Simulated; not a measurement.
# Timings for CH6FInSi: HF and r²SCAN

CH6FInSi (SMILES C[SiH+][InH2-][F]) has 10 atoms, and is taken here as neutral and with spin multiplicity 1. A run at the r²SCAN-D4/def2-SVP level (102 basis functions) took 3.6 s, on 2 threads of an Intel Xeon at 2.5 GHz (Skylake/Cascade Lake).

Neighbour distances include: In–Si 2.74 Å, In–F 1.99 Å, Si–C 1.90 Å, In–H 1.70 Å. Single points, run with an electronic-structure code. Hardware for each run: 2 threads of an Intel Xeon at 2.5 GHz (Skylake/Cascade Lake).

| Method | Basis | Energy (hartree) | Wall time | Notes |
| --- | --- | --- | --- | --- |
| r²SCAN-D4 | def2-SVP (102 functions) | −620.90268 | 3.6 s | no search from other starts; core potential |
| HF | STO-3G (52 functions) | −6107.36112 | 1.3 s |  |

No cost ratio is given, since the runs differ in settings.

The r²SCAN-D4/def2-SVP run was launched with `dft run input.yaml --threads 2 --pin off --max-ram 4350MiB --events-out events.jsonl --progress --plain --runs-dir runs`.

Times are wall-clock times, each measured once on a shared host, where other jobs can slow it. The times of the program are those of a development build of December 2026. Unless noted, its times include a search for a lower state from other starts. The results hold for the settings shown, and need not be converged.
